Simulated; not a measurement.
The cost of calculations on GaB2H3O

GaB2H3O has 7 atoms, and is taken here as neutral and with spin multiplicity 1. A run at the r²SCAN-D4/def2-SVP level (89 basis functions) finished in 1.5 s, on 2 threads of an Intel Xeon Platinum 8375C (Ice Lake).

Neighbour distances: Ga–O 1.80 Å, B–O 1.36 to 1.86 Å, B–B 1.59 Å, B–H 1.17 to 1.18 Å. Single points, run with an electronic-structure code. Each one ran with 2 threads of an Intel Xeon Platinum 8375C (Ice Lake).

Method     Basis                    Energy (hartree)  HOMO–LUMO gap (eV)  Wall time  Notes
r²SCAN-D4  def2-SVP (89 functions)  −2051.16648       3.84                1.5 s      no search from other starts
HF         STO-3G (36 functions)    −2025.19949       –                   0.79 s

No cost ratio is given, since the runs differ in settings.

The r²SCAN-D4/def2-SVP run was launched with:
    dft run input.yaml --threads 2 --pin off --max-ram 4350MiB --events-out events.jsonl --progress --plain --runs-dir runs

Each time is the wall time of a single run on a host shared with other jobs, which makes it rough. The times of the program are those of a development build of December 2026. Unless noted, its times include a search for a lower state from other starts. Results belong to these settings; their convergence is not shown here.
